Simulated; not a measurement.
# The cost of calculations on C3H8BN

C3H8BN (SMILES BC1(N)CC1) has 13 atoms, and is taken here as neutral and with spin multiplicity 1. A run at the r²SCAN-D4/def2-SVP level (110 basis functions) finished in 1.6 s, on 2 threads of an Intel Xeon 6975P-C (Granite Rapids). Every run below took under ten seconds.

Neighbour distances include: C–N 1.44 Å, C–C 1.48 to 1.54 Å, B–C 1.54 Å, N–H 1.01 Å. Single points, run with an electronic-structure code. Each one ran with 2 threads of an Intel Xeon 6975P-C (Granite Rapids).
- r²SCAN-D4 (def2-SVP, 110 functions; no search from other starts): 1.6 s; energy −198.39895 hartree, HOMO–LUMO gap 3.32 eV
- HF (STO-3G, 33 functions): 0.22 s; energy −194.92249 hartree

No ratio is drawn from the two times, since the runs differ in settings.

The r²SCAN-D4/def2-SVP run was launched with `dft run input.yaml --threads 2 --pin off --max-ram 5220MiB --events-out events.jsonl --progress --plain --runs-dir runs`.

Each time is the wall time of a single run on a shared host, where other jobs can slow it. The times of the program are those of a development build of December 2026. Unless noted, its times include a search for a lower state from other starts. Results belong to these settings; their convergence is not shown here.
